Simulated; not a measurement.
# Sn3Te2 at 3 levels of theory: results, times and hardware

Sn3Te2 has 5 atoms, and is taken here with a charge of −1 and with spin multiplicity 2. A run at the PBE0-D4/def2-TZVPD level (286 basis functions) needed 33 s, on 4 threads of an Arm Neoverse V2. Every run below took under a minute.

Neighbour distances: Sn–Te 2.89 to 3.03 Å, Sn–Sn 3.04 Å. Single points, computed with an electronic-structure code. Settings: def2-TZVPD (286 functions); unrestricted; no search from other starts; core potential. Each run used 4 threads of an Arm Neoverse V2.

| Method | Energy (hartree) | Wall time | Notes |
| --- | --- | --- | --- |
| PBE-D4 | −1179.25682 | 18 s | started from an earlier run |
| r²SCAN-D4 | −1179.70387 | 31 s | started from an earlier run |
| PBE0-D4 | −1179.30472 | 33 s |  |

No ratio to PBE-D4 is drawn for r²SCAN-D4 or PBE0-D4, because of different settings or a start from an earlier run. The highest filled level lies above zero in at least one run, where the extra charge is then held only by the finite basis.

The PBE0-D4 run was launched with `dft run in.yaml --threads 4 --pin off --events-out ev --progress --plain --max-ram 4787MiB`.

Times are wall-clock times, each measured once on a host shared with other jobs, which makes it rough. The program was a development build of December 2026, and later builds may differ in speed. The results hold for the settings shown, and need not be converged.
